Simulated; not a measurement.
CH3BFN at 8 levels of theory: results, times and hardware

CH3BFN has 7 atoms, and is taken here with a charge of +1 and with spin multiplicity 2. A run at the CCSD(T)/def2-TZVPP level (166 basis functions) took 2.2 min, on 2 threads of an Arm Neoverse V1. Every run below took under five minutes.

Neighbour distances include: C–F 1.34 Å, C–N 1.26 Å, B–C 1.56 Å, N–H 1.02 Å. Single points, computed with an electronic-structure code. Settings: unrestricted. Hardware for each run: 2 threads of an Arm Neoverse V1.

Method     Basis                       Energy (hartree)  Correlation energy (hartree)  Wall time  Notes
PBE-D4     def2-TZVPP (166 functions)  −218.75374        –                             4.6 s
r²SCAN-D4  def2-TZVPP (166 functions)  −218.88846        –                             8.5 s
B3LYP-D4   def2-TZVPP (166 functions)  −219.00820        –                             5.5 s
PBE0-D4    def2-TZVPP (166 functions)  −218.75390        –                             5.5 s
ωB97M-V    def2-TZVPP (166 functions)  −218.91755        –                             27 s
B2PLYP     def2-TZVPP (166 functions)  −218.83739        –                             12 s       4 frozen orbitals
MP2        def2-QZVPP (318 functions)  −218.57720        −0.69221                      40 s       4 frozen orbitals
CCSD(T)    def2-TZVPP (166 functions)  −218.58102        −0.70559                      2.2 min    4 frozen orbitals

No ratio to PBE-D4/def2-TZVPP is drawn for the higher levels, because of different settings or searches for a lower state.

The CCSD(T)/def2-TZVPP run was launched with:
    dft run in.yaml --threads 2 --pin off --events-out ev --progress --plain --max-ram 4352MiB

Each time is the wall time of a single run on a shared host, where other jobs can slow it. The program was a development build of December 2026, and later builds may differ in speed. Unless noted, its times include a search for a lower state from other starts. Results belong to these settings; their convergence is not shown here.
